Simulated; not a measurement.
# How long does HSE06 take for YGa14N16?

The system is a supercell of composition YGa14N16 with a charge of −3 per cell. A run at the HSE06 level (31 atoms, 1×1×1 shifted k mesh) took 18 s, on one NVIDIA H100 GPU and 2 threads of an AMD EPYC 7R13 (Zen 3). Every run below took under a minute.

Cell: 31 atoms, edges of 6.437, 6.437 and 10.487 Å, angles of 90°, 90° and 120°, 12.14 Å³ per atom. Single points with forces, computed with an electronic-structure code. Settings: no spin polarisation. Each one ran with one NVIDIA H100 GPU and 2 threads of an AMD EPYC 7R13 (Zen 3).

| Method | Basis | k mesh | Gap (eV) | Largest force (eV/Å) | Wall time |
| --- | --- | --- | --- | --- | --- |
| LDA | PAW (an earlier set), 420 eV | 1×1×1 shifted | 3.22 | 0.412 | 8.3 s |
| PBE | PAW (an earlier set), 420 eV | 2×2×2 shifted | 2.44 | 0.418 | 7.7 s |
| r²SCAN | PAW (an earlier set), 500 eV | 1×1×1 shifted | 3.79 | 0.336 | 9.1 s |
| HSE06 | PAW (an earlier set), 420 eV | 1×1×1 shifted | 4.72 | 0.367 | 18 s |

No ratio to PBE is drawn for r²SCAN or HSE06, since the runs differ in settings. From LDA to HSE06 the gap goes from 3.22 to 4.72 eV. At one k point in this cell, the results of HSE06 may be off.

Times are wall-clock times, each measured once on a shared host, where other jobs can slow it. Other jobs may have used the GPU too. The times of the program are those of a development build of December 2026. Gaps lie between the cell's highest filled and lowest empty level on the k mesh. The 1×1×1 mesh is coarse, and a denser one would cost more. Results belong to these settings; their convergence is not shown here.
